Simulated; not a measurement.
# What r²SCAN and CCSD(T) cost for CH6BrNOSi2

CH6BrNOSi2 (SMILES O=C[SiH](Br)N[SiH3]) has 12 atoms, and is taken here as neutral and with spin multiplicity 1. A run at the CCSD(T)/def2-SVP level (140 basis functions) needed 16 s, on 2 threads of an Intel Xeon 6975P-C (Granite Rapids).

Neighbour distances include: Si–Br 2.25 Å, Si–N 1.71 to 1.77 Å, Si–C 1.92 Å, C–O 1.21 Å. Single points, computed with an electronic-structure code. Each run used 2 threads of an Intel Xeon 6975P-C (Granite Rapids).
- MP2 (def2-TZVPP, 309 functions; 22 frozen orbitals): 11 s; energy −3322.25023 hartree, correlation energy −1.11306 hartree
- CCSD(T) (def2-SVP, 140 functions; 22 frozen orbitals): 16 s; energy −3321.38436 hartree, correlation energy −0.97746 hartree

No ratio is drawn from the two times, since the runs differ in settings.

Another geometry was used too. Neighbour distances include: Si–Br 2.22 Å, Si–N 1.70 to 1.77 Å, Si–C 1.90 Å, C–O 1.20 Å. Single point, computed with an electronic-structure code. Settings: def2-SVP (140 functions); no search from other starts. r²SCAN-D4 took 1.8 s on 2 threads of an Intel Xeon 6975P-C (Granite Rapids). Result: energy −3324.12525 hartree, HOMO–LUMO gap 3.28 eV.

The CCSD(T)/def2-SVP run was launched with `dft run input.yaml --threads 2 --pin off --max-ram 5220MiB --events-out events.jsonl --progress --plain --runs-dir runs`.

Each time is the wall time of a single run on a shared host, where other jobs can slow it. The program was a development build of December 2026, and later builds may differ in speed. Unless noted, its times include a search for a lower state from other starts. Results belong to these settings; their convergence is not shown here.
